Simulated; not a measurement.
# P2H6: results and run times by method

P2H6 (SMILES P.P) has 8 atoms, and is taken here as neutral and with spin multiplicity 1. A run at the CCSD(T)/def2-TZVPPD level (198 basis functions) needed 34 s, on 2 threads of an Arm Neoverse V1. Every run below took under a minute.

Neighbour distances: P–H 1.42 Å. No bond of normal length joins PH3 and PH3, which come within 3.51 Å. Single points, computed with an electronic-structure code. Each run used 2 threads of an Arm Neoverse V1.

| Method | Basis | Energy (hartree) | Correlation energy (hartree) | HOMO–LUMO gap (eV) | Wall time | Notes |
| --- | --- | --- | --- | --- | --- | --- |
| BLYP-D4 | def2-TZVPPD (198 functions) | −686.29601 | – | – | 2.4 s |  |
| PBE-D4 | def2-TZVPPD (198 functions) | −685.97353 | – | – | 2.5 s |  |
| B97M-V | def2-TZVPPD (198 functions) | −686.12904 | – | – | 10 s |  |
| r²SCAN-D4 | def2-TZVPPD (198 functions) | −686.24430 | – | – | 4.1 s |  |
| HSE06-D4 | def2-TZVPPD (198 functions) | −686.02354 | – | – | 3.0 s |  |
| PBE0-D4 | def2-TZVPPD (198 functions) | −686.03878 | – | 7.65 | 2.7 s |  |
| ωB97M-V | def2-TZVPPD (198 functions) | −686.23408 | – | – | 10 s |  |
| B2PLYP | def2-TZVPPD (198 functions) | −686.04609 | – | – | 4.5 s | 10 frozen orbitals |
| MP2 | def2-QZVPPD (350 functions) | −685.35635 | −0.36990 | – | 13 s | 10 frozen orbitals |
| CCSD(T) | def2-TZVPPD (198 functions) | −685.38297 | −0.41651 | – | 34 s | 10 frozen orbitals |

With matching settings and hardware, ωB97M-V/def2-TZVPPD took about 4.1 times as long as PBE-D4/def2-TZVPPD, B2PLYP/def2-TZVPPD about 1.8 times and CCSD(T)/def2-TZVPPD about 14 times. No ratio to PBE-D4/def2-TZVPPD is drawn for MP2/def2-QZVPPD, since the runs differ in settings.

The CCSD(T)/def2-TZVPPD run was launched with `dft run in.yaml --threads 2 --pin off --events-out ev --progress --plain --max-ram 5222MiB`.

Each time is the wall time of a single run on a shared host, where other jobs can slow it. The times of the program are those of a development build of December 2026. Unless noted, its times include a search for a lower state from other starts. The results hold for the settings shown, and need not be converged.
